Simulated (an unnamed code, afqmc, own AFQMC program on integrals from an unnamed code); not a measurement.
# What PBE and CCSDT(Q) cost for Al2H4

Al2H4 has 6 atoms, and is taken here as neutral and with spin multiplicity 3, which need not be its ground state. A run at the CCSDT(Q)/cc-pVDZ level (56 basis functions) needed 47 s in the unnamed code, on 1 thread of an Arm Neoverse V1.

Neighbour distances: Al–Al 2.60 Å, Al–H 1.58 Å. Single points, run with the unnamed code. Settings: cc-pVDZ (56 functions). Each run used 1 thread of an Arm Neoverse V1.

| Method | Energy (hartree) | Correlation energy (hartree) | Wall time | Notes |
| --- | --- | --- | --- | --- |
| BLYP | −487.12794 | – | 1.9 s | unrestricted |
| PBE | −486.85347 | – | 1.9 s | unrestricted |
| r²SCAN | −487.08409 | – | 4.3 s | unrestricted |
| HF | −486.06175 | – | 0.51 s | unrestricted |
| B3LYP | −487.18482 | – | 2.2 s | unrestricted |
| HSE06 | −486.89340 | – | 2.8 s | unrestricted |
| ωB97M-V | −487.07238 | – | 11 s | unrestricted |
| B2PLYP | −486.88320 | – | 2.2 s | 10 frozen orbitals; unrestricted |
| MP2 | −486.18521 | −0.12346 | 0.36 s | 10 frozen orbitals; unrestricted; no search from other starts |
| RPA@PBE | −486.34504 | −0.30913 | 2.2 s | 10 frozen orbitals; unrestricted |
| MRCISD+Q(10,10) | −486.22920 | – | 27 s | frozen core; restricted open-shell |
| CCSD(T) | −486.22885 | −0.16709 | 2.5 s | 10 frozen orbitals; unrestricted |
| CCSDT(Q) | −486.23023 | −0.16848 | 47 s | 10 frozen orbitals; unrestricted |

No ratio to PBE is drawn for the higher levels, because of different settings or searches for a lower state. CCSDT(Q) lies 1.38 millihartree below CCSD(T).

Another geometry was used too. Neighbour distances: Al–Al 2.62 Å, Al–H 1.59 Å. Single point, computed with afqmc (an in-house AFQMC program). Settings: cc-pVTZ (124 functions); unrestricted; 10 correlated electrons; integrals made beforehand. AFQMC/HF (phaseless, with the HF trial state; statistical error 0.94 millihartree) result: energy −486.27043 hartree.

The geometry is the same as just above. Single points, computed with the unnamed code. Settings: unrestricted.

| Method | Basis | Energy (hartree) | Correlation energy (hartree) | Wall time | Hardware | Notes |
| --- | --- | --- | --- | --- | --- | --- |
| PBE | cc-pVDZ (56 functions) | −486.84411 | – | 2.9 s | 1 thread, AMD EPYC 7R13 (Zen 3) |  |
| CCSD(T) | def2-TZVPP (140 functions) | −486.26306 | −0.19228 | 12 s | 1 × NVIDIA H100 + 1 thread, AMD EPYC 7R13 (Zen 3) | 10 frozen orbitals |
| CCSDT(Q) | cc-pVDZ (56 functions) | −486.22022 | −0.16882 | 8.0 s | 1 × NVIDIA H100 + 2 threads, AMD EPYC 7R13 (Zen 3) | 10 frozen orbitals |

No ratio to PBE/cc-pVDZ is drawn for CCSD(T)/def2-TZVPP or CCSDT(Q)/cc-pVDZ, since the runs differ in hardware or settings.

The CCSDT(Q)/cc-pVDZ (CPU) run was launched with `dft run in.yaml --threads 1 --pin off --events-out ev --progress --plain --max-ram 2393MiB`.

Times are wall-clock times, each measured once on a host shared with other jobs, which makes it rough. Other jobs may have used the GPU too. The times of the unnamed code are those of a development build of December 2026. Unless noted, its times include a search for a lower state from other starts. Results belong to these settings; their convergence is not shown here.
